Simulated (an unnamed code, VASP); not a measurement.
# Cs2LiF3 at 2 levels of theory: results, times and hardware

The system is a crystal of composition Cs2LiF3. A relaxation of cell and atoms at the r²SCAN+rVV10 level (6 atoms, 8×8×8 k mesh) needed 4.0 min in the unnamed code, on 2 threads of an Arm Neoverse V1.

Starting cell: 6 atoms, space group Immm, edges of 7.616 Å, angles of 147.1°, 45.9° and 148.9°, 20.57 Å³ per atom. Relaxation of cell and atoms, run with the unnamed code. Settings: plane waves to 500 eV with PAW; an 8×8×8 k mesh; no spin polarisation. r²SCAN+rVV10 took 4.0 min on 2 threads of an Arm Neoverse V1. Result: relaxed volume 20.48 Å³/atom, gap 5.76 eV.

Starting cell: 6 atoms, space group Immm, edges of 6.963 Å, angles of 146.9°, 134.6° and 57.3°, 21.71 Å³ per atom. Relaxation of cell and atoms, computed with VASP 6.6.1. Settings: plane waves to 750 eV with PAW (Cs_sv, F, Li_sv); a 6×6×6 k mesh; no spin polarisation; PBEsol, with 1 MPI rank on an AMD EPYC (Zen 5). Result: relaxed volume 20.19 Å³/atom, gap 5.66 eV.

The r²SCAN+rVV10 run was launched with `dft run input.yaml --threads 2 --pin off --max-ram 2211MiB --backend cpu --events-out ev --progress --plain --runs-dir out`.

Each time is the wall time of a single run on a shared host, where other jobs can slow it. The unnamed code was a development build of December 2026, and later builds may differ in speed. Gaps are read on the k mesh, which can miss the band edges. Results belong to these settings; their convergence is not shown here.
